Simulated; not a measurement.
What HF and r²SCAN cost for Ga2N2H3Br

Ga2N2H3Br has 8 atoms, and is taken here as neutral and with spin multiplicity 1. A run at the r²SCAN-D4/def2-SVP level (139 basis functions) needed 8.7 s, on 2 threads of an Intel Xeon at 2.5 GHz (Skylake/Cascade Lake). Every run below took under a minute.

Neighbour distances include: Ga–Br 2.25 Å, Ga–N 1.95 to 2.17 Å, N–N 1.57 Å, Ga–H 1.52 Å. Single points, run with an electronic-structure code. Each run used 2 threads of an Intel Xeon at 2.5 GHz (Skylake/Cascade Lake).

Method     Basis                     Energy (hartree)  Wall time  Notes
r²SCAN-D4  def2-SVP (139 functions)  −6534.25319       8.7 s      no search from other starts
HF         STO-3G (67 functions)     −6455.70536       29 s

No cost ratio is given, since the runs differ in settings.

The r²SCAN-D4/def2-SVP run was launched with:
    dft run input.yaml --threads 2 --pin off --max-ram 4350MiB --events-out events.jsonl --progress --plain --runs-dir runs

Each time is the wall time of a single run on a shared host, where other jobs can slow it. The program was a development build of December 2026, and later builds may differ in speed. Unless noted, its times include a search for a lower state from other starts. Results belong to these settings; their convergence is not shown here.
